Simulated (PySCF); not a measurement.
# How long does CCSD(T) take for C3H9S?

C3H9S has 13 atoms, and is taken here with a charge of +1 and with spin multiplicity 1. A run at the CCSD(T)/def2-TZVP level (184 basis functions) finished in 5.2 min in PySCF, on 2 threads of an AMD EPYC 7R43 (Zen 3). Every run below took under ten minutes.

Neighbour distances: C–S 1.79 Å, C–H 1.09 Å. Single points, computed with PySCF 2.14.0. Settings: density fitting. Each run used 2 threads of an AMD EPYC 7R43 (Zen 3).

| Method | Basis | Energy (hartree) | Correlation energy (hartree) | HOMO–LUMO gap (eV) | Wall time | Notes |
| --- | --- | --- | --- | --- | --- | --- |
| PBE-D4 | def2-TZVPP (261 functions) | −517.39158 | – | 7.25 | 17 s |  |
| SVWN5 | def2-TZVPP (261 functions) | −515.21051 | – | 7.13 | 14 s |  |
| r²SCAN-D4 | def2-TZVPP (261 functions) | −517.62896 | – | 7.82 | 31 s |  |
| B3LYP-D4 | def2-TZVPP (261 functions) | −517.76926 | – | 9.16 | 13 s |  |
| PBE0-D4 | def2-TZVPP (261 functions) | −517.44902 | – | 9.63 | 13 s |  |
| ωB97M-V | def2-TZVPP (261 functions) | −517.62506 | – | 13.93 | 80 s |  |
| PBE-QIDH | def2-TZVPP (261 functions) | −517.34131 | – | – | 14 s | 8 frozen orbitals |
| MP2 | def2-TZVPP (261 functions) | −516.90305 | −0.70522 | – | 3.6 s | 8 frozen orbitals |
| CCSD(T) | def2-TZVP (184 functions) | −516.96186 | −0.76755 | – | 5.2 min | 8 frozen orbitals |

On like hardware and at like settings, ωB97M-V/def2-TZVPP took about 4.8 times as long as PBE-D4/def2-TZVPP, PBE-QIDH/def2-TZVPP about 0.82 times and MP2/def2-TZVPP about 0.21 times. A ratio under one can come from fewer iterations or a quieter host. No ratio to PBE-D4/def2-TZVPP is drawn for CCSD(T)/def2-TZVP, since the runs differ in settings.

The CCSD(T)/def2-TZVP run was launched with `python input.py`.

Times are wall-clock times, each measured once on a shared host, where other jobs can slow it. Results belong to these settings; their convergence is not shown here.
